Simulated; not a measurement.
# C8H7ClO2: results and run times by method

C8H7ClO2 (SMILES COc1ccc(C(=O)Cl)cc1) has 18 atoms, and is taken here as neutral and with spin multiplicity 1. A run at the CCSD(T)/def2-TZVPP level (450 basis functions) took 33 s, on one NVIDIA H100 GPU and 4 threads of an AMD EPYC 7R13 (Zen 3).

Neighbour distances: C–Cl 1.79 Å, C–O 1.19 to 1.41 Å, C–C 1.37 to 1.47 Å, C–H 1.08 to 1.09 Å. Single points, computed with an electronic-structure code. Hardware for each run: one NVIDIA H100 GPU and 4 threads of an AMD EPYC 7R13 (Zen 3).

| Method | Basis | Energy (hartree) | Correlation energy (hartree) | HOMO–LUMO gap (eV) | Dipole (D) | Wall time | Notes |
| --- | --- | --- | --- | --- | --- | --- | --- |
| LDA | def2-TZVPP (450 functions) | −914.53536 | – | 3.42 | – | 2.6 s |  |
| BLYP-D4 | def2-TZVPP (450 functions) | −919.80313 | – | 3.46 | – | 2.9 s |  |
| B97M-V | def2-TZVPP (450 functions) | −919.76722 | – | 3.89 | – | 3.1 s |  |
| r²SCAN-D4 | def2-TZVPP (450 functions) | −919.63661 | – | 3.78 | 5.48 | 3.1 s | also forces |
| HSE06-D4 | def2-TZVPP (450 functions) | −919.21316 | – | 4.57 | – | 4.8 s |  |
| LC-ωPBE | def2-TZVPP (450 functions) | −919.45659 | – | 9.75 | – | 3.8 s |  |
| PBE0-D4 | def2-TZVPP (450 functions) | −919.24557 | – | 5.32 | – | 2.7 s |  |
| PBE-QIDH | def2-TZVPP (450 functions) | −919.06743 | – | – | – | 4.4 s | 15 frozen orbitals |
| MP2 | def2-QZVPP (850 functions) | −918.51036 | −2.04820 | – | – | 5.5 s | 15 frozen orbitals |
| RPA@PBE | def2-TZVPP (450 functions) | −919.30553 | −2.99347 | – | – | 3.8 s | 15 frozen orbitals |
| CCSD(T) | def2-TZVPP (450 functions) | −918.47640 | −2.04619 | – | – | 33 s | 15 frozen orbitals |

No ratio to LDA/def2-TZVPP is drawn for the higher levels, because of different settings or a GPU on a shared host.

The CCSD(T)/def2-TZVPP run was launched with `dft run in.yaml --threads 4 --pin off --events-out ev --progress --plain --max-ram 46080MiB --backend cuda --devices 0, --max-vram 37GiB`.

Times are wall-clock times, each measured once on a shared host, where other jobs can slow it. Other jobs may have used the GPU too. The program was a development build of December 2026, and later builds may differ in speed. Unless noted, its times include a search for a lower state from other starts. The results hold for the settings shown, and need not be converged.
